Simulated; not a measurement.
The cost of calculations on Si2N3H9

Si2N3H9 (SMILES N[SiH2]N[SiH2]N) has 14 atoms, and is taken here as neutral and with spin multiplicity 1. A run at the CCSD(T)/def2-TZVPP level (303 basis functions) needed 17 min, on 4 threads of an Arm Neoverse V1.

Neighbour distances: Si–N 1.71 to 1.72 Å, Si–H 1.49 Å, N–H 1.01 Å. Single points, computed with an electronic-structure code. Each run used 4 threads of an Arm Neoverse V1.

Method      Basis                       Energy (hartree)  Correlation energy (hartree)  HOMO–LUMO gap (eV)  Dipole (D)  Wall time  Notes
LDA         def2-TZVPP (303 functions)  −745.14773        –                             5.68                –           1.9 s
revPBE-D4   def2-TZVPP (303 functions)  −748.71557        –                             5.75                –           3.0 s
B97M-V      def2-TZVPP (303 functions)  −748.69436        –                             6.29                –           12 s
r²SCAN-D4   def2-TZVPP (303 functions)  −748.72584        –                             6.59                2.09        7.0 s      also forces
HSE06-D4    def2-TZVPP (303 functions)  −748.41413        –                             7.17                –           5.0 s
PBE0-D4     def2-TZVPP (303 functions)  −748.43703        –                             7.94                –           4.6 s
r²SCAN0-D4  def2-TZVPP (303 functions)  −748.70028        –                             8.51                –           8.0 s
PBE-QIDH    def2-TZVPP (303 functions)  −748.24332        –                             –                   –           8.5 s      13 frozen orbitals
MP2         def2-QZVPP (581 functions)  −747.66675        −0.95737                      –                   –           44 s       13 frozen orbitals
RPA@PBE     def2-TZVPP (303 functions)  −748.11635        −1.49837                      –                   –           8.0 s      13 frozen orbitals
CCSD(T)     def2-TZVPP (303 functions)  −747.65933        −0.97774                      –                   –           17 min     13 frozen orbitals

At the same numerical settings on the same kind of machine, PBE-QIDH/def2-TZVPP took about 4.6 times as long as LDA/def2-TZVPP, RPA@PBE/def2-TZVPP about 4.3 times and CCSD(T)/def2-TZVPP about 560 times. No ratio to LDA/def2-TZVPP is drawn for r²SCAN-D4/def2-TZVPP or MP2/def2-QZVPP, since the runs differ in settings.

The CCSD(T)/def2-TZVPP run was launched with:
    dft run in.yaml --threads 4 --pin off --events-out ev --progress --plain --max-ram 10444MiB

Each time is the wall time of a single run on a shared host, where other jobs can slow it. The times of the program are those of a development build of December 2026. Unless noted, its times include a search for a lower state from other starts. Results belong to these settings; their convergence is not shown here.
